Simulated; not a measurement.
# The cost of calculations on C4H9B

C4H9B (SMILES CBC=CC) has 14 atoms, and is taken here as neutral and with spin multiplicity 1. A run at the CCSD(T)/def2-SVP level (115 basis functions) needed 13 s, on 2 threads of an Arm Neoverse V1.

Neighbour distances: C–C 1.35 to 1.50 Å, B–C 1.54 to 1.57 Å, C–H 1.10 to 1.11 Å, B–H 1.22 Å. Single points, computed with an electronic-structure code. Each one ran with 2 threads of an Arm Neoverse V1.
- MP2 (def2-TZVPP, 281 functions; 5 frozen orbitals): 7.2 s; energy −182.22583 hartree, correlation energy −0.77570 hartree
- CCSD(T) (def2-SVP, 115 functions; 5 frozen orbitals): 13 s; energy −181.97837 hartree, correlation energy −0.72489 hartree

No ratio is drawn from the two times, since the runs differ in settings.

Another geometry was used too. Neighbour distances: C–C 1.34 to 1.49 Å, B–C 1.54 to 1.57 Å, C–H 1.08 to 1.09 Å, B–H 1.17 Å. Single point, run with an electronic-structure code. Settings: def2-SVP (115 functions); no search from other starts. r²SCAN-D4 took 1.8 s on 2 threads of an Arm Neoverse V1. Result: energy −182.41482 hartree.

The CCSD(T)/def2-SVP run was launched with `dft run input.yaml --threads 2 --pin off --max-ram 4350MiB --events-out events.jsonl --progress --plain --runs-dir runs`.

Each time is the wall time of a single run on a shared host, where other jobs can slow it. The times of the program are those of a development build of December 2026. Unless noted, its times include a search for a lower state from other starts. The results hold for the settings shown, and need not be converged.
